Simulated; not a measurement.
# The cost of calculations on Si12O22

The system is a supercell of composition Si12O22 with a charge of +4 per cell. A run at the HSE06 level (34 atoms, 1×1×1 shifted k mesh) finished in 16 s, on 8 threads of an Intel Xeon Platinum 8259CL (Cascade Lake), building on an earlier run.

Cell: 34 atoms, edges of 7.454, 7.454 and 10.042 Å, angles of 70.3°, 70.3° and 71.4°, 14.15 Å³ per atom. Single points with forces, run with an electronic-structure code. Settings: a 1×1×1 shifted k mesh; no spin polarisation. Hardware for each run: 8 threads of an Intel Xeon Platinum 8259CL (Cascade Lake).
- PBE (plane waves to 550 eV with PAW (an earlier set)): 3.0 s; gap 4.25 eV, largest force 0.008 eV/Å
- r²SCAN (plane waves to 500 eV with PAW (an earlier set)): 4.2 s; gap 4.96 eV, largest force 0.581 eV/Å
- HSE06 (plane waves to 420 eV with PAW (an earlier set); started from an earlier run; also populations and analysis of states): 16 s; gap 6.11 eV, largest force 0.699 eV/Å

No ratio to PBE is drawn for r²SCAN or HSE06, since the runs differ in settings.

The HSE06 run was launched with `dft run input.yaml --threads 8 --pin off --max-ram 18841MiB --backend cpu --events-out ev --progress --plain --runs-dir out`.

Each time is the wall time of a single run on a shared host, where other jobs can slow it. The program was a development build of December 2026, and later builds may differ in speed. Gaps lie between the cell's highest filled and lowest empty level on the k mesh. The 1×1×1 mesh is coarse, and a denser one would cost more. The results hold for the settings shown, and need not be converged.
